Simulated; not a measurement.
# Timings for C3H7LiO: HF and r²SCAN

C3H7LiO has 12 atoms, and is taken here as neutral and with spin multiplicity 1. A run at the r²SCAN-D4/def2-SVP level (100 basis functions) finished in 1.2 s, on 2 threads of an Intel Xeon Platinum 8488C (Sapphire Rapids). Every run below took under ten seconds.

Neighbour distances include: C–O 1.21 Å, C–C 1.50 Å, Li–O 1.88 Å, Li–C 2.45 to 2.50 Å. Single points, computed with an electronic-structure code. Hardware for each run: 2 threads of an Intel Xeon Platinum 8488C (Sapphire Rapids).
- r²SCAN-D4 (def2-SVP, 100 functions; no search from other starts): 1.2 s; energy −200.96878 hartree
- HF (STO-3G, 32 functions): 0.14 s; energy −197.45824 hartree

No ratio is drawn from the two times, since the runs differ in settings.

The r²SCAN-D4/def2-SVP run was launched with `dft run input.yaml --threads 2 --pin off --max-ram 4350MiB --events-out events.jsonl --progress --plain --runs-dir runs`.

Times are wall-clock times, each measured once on a shared host, where other jobs can slow it. The times of the program are those of a development build of December 2026. Unless noted, its times include a search for a lower state from other starts. Results belong to these settings; their convergence is not shown here.
